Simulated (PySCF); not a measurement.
# C3H12BNSi: results and run times by method

C3H12BNSi (SMILES CNB(C)[SiH2]C) has 18 atoms, and is taken here as neutral and with spin multiplicity 1. A TDDFT calculation at the B3LYP/def2-SVPD level (220 basis functions) took 40 s in PySCF, on 1 thread of an Arm Neoverse V1. Every run below took under a minute.

Neighbour distances include: Si–C 1.91 Å, B–Si 1.97 Å, C–N 1.45 Å, B–N 1.38 Å. TDDFT calculation with polarisability, run with PySCF 2.14.0 (with in-house routines). Settings: def2-SVPD (220 functions); density fitting. B3LYP (8 singlets and 3 triplets) took 40 s on 1 thread of an Arm Neoverse V1. Result: lowest singlet excitation 5.77 eV, HOMO–LUMO gap 6.92 eV.

The geometry is the same as above. NMR calculation with field gradients and fields on a grid, run with PySCF 2.14.0 (with in-house routines). Settings: pcSseg-1 (169 functions); density fitting. PBE0 took 30 s on 1 thread of an Arm Neoverse V1. Result: mean C shielding 178.1 ppm, mean H shielding 29.81 ppm, HOMO–LUMO gap 7.39 eV.

Each time is the wall time of a single run on a shared host, where other jobs can slow it. The results hold for the settings shown, and need not be converged.
